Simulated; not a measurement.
# Co3F6: results and run times by method

Co3F6 has 9 atoms, and is taken here as neutral and with spin multiplicity 4, which need not be its ground state. A run at the PBE0-D4/def2-TZVP level (321 basis functions) took 4.3 min, on 4 threads of an AMD EPYC 7R43 (Zen 3), building on an earlier run.

Neighbour distances: Co–Co 2.67 Å, Co–F 1.75 to 2.07 Å. Single points, computed with an electronic-structure code. Settings: def2-TZVP (321 functions); unrestricted; no search from other starts; started from an earlier run. Each run used 4 threads of an AMD EPYC 7R43 (Zen 3).
- PBE-D4: 35 s; energy −4746.68627 hartree
- PBE0-D4: 4.3 min; energy −4746.71130 hartree

No cost ratio is given, because of a start from an earlier run. ⟨S²⟩ of the unrestricted determinant reaches 6.76, against 3.75 for a pure spin state.

The PBE0-D4 run was launched with `dft run in.yaml --threads 4 --pin off --events-out ev --progress --plain --max-ram 6963MiB`.

Times are wall-clock times, each measured once on a shared host, where other jobs can slow it. The times of the program are those of a development build of December 2026. Results belong to these settings; their convergence is not shown here.
